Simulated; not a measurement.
# How long does HSE06 take for Hg7CdTe8?

The system is a periodic cell of composition Hg7CdTe8. A run at the HSE06 level (64 atoms, 1×1×1 shifted k mesh) finished in 2.2 min, on one NVIDIA H100 GPU and 4 threads of an AMD EPYC 7R13 (Zen 3). Every run below took under five minutes.

Cell: 64 atoms, edges of 13.015 Å, angles of 90°, 34.45 Å³ per atom. Single point with forces, populations, fields on a grid and analysis of states, run with an electronic-structure code. Settings: plane waves to 420 eV with PAW; a 1×1×1 shifted k mesh; no spin polarisation; symmetry off. HSE06 took 2.2 min on one NVIDIA H100 GPU and 4 threads of an AMD EPYC 7R13 (Zen 3). Result: largest force 0.052 eV/Å.

At one k point in this cell, the results of HSE06 may be off.

Starting cell: 64 atoms, space group P1, edges of 13.015 Å, angles of 90°, 34.45 Å³ per atom. Relaxation of the atoms and part of the cell, computed with an electronic-structure code. Further output: populations. Settings: plane waves to 420 eV with PAW; a 1×1×1 shifted k mesh; no spin polarisation; symmetry off. PBEsol took 14 s on one NVIDIA H100 GPU and 4 threads of an AMD EPYC 7R13 (Zen 3). Result: relaxed volume 34.45 Å³/atom, gap 0.84 eV.

The HSE06 run was launched with `dft run in.yaml --threads 4 --pin off --max-ram 42750MiB --runs-dir r --events-out ev --progress --plain --backend cuda --devices 0, --max-vram 37GiB`.

Each time is the wall time of a single run on a host shared with other jobs, which makes it rough. Other jobs may have used the GPU too. The times of the program are those of a development build of December 2026. Gaps are read on the k mesh, which can miss the band edges. Results belong to these settings; their convergence is not shown here.
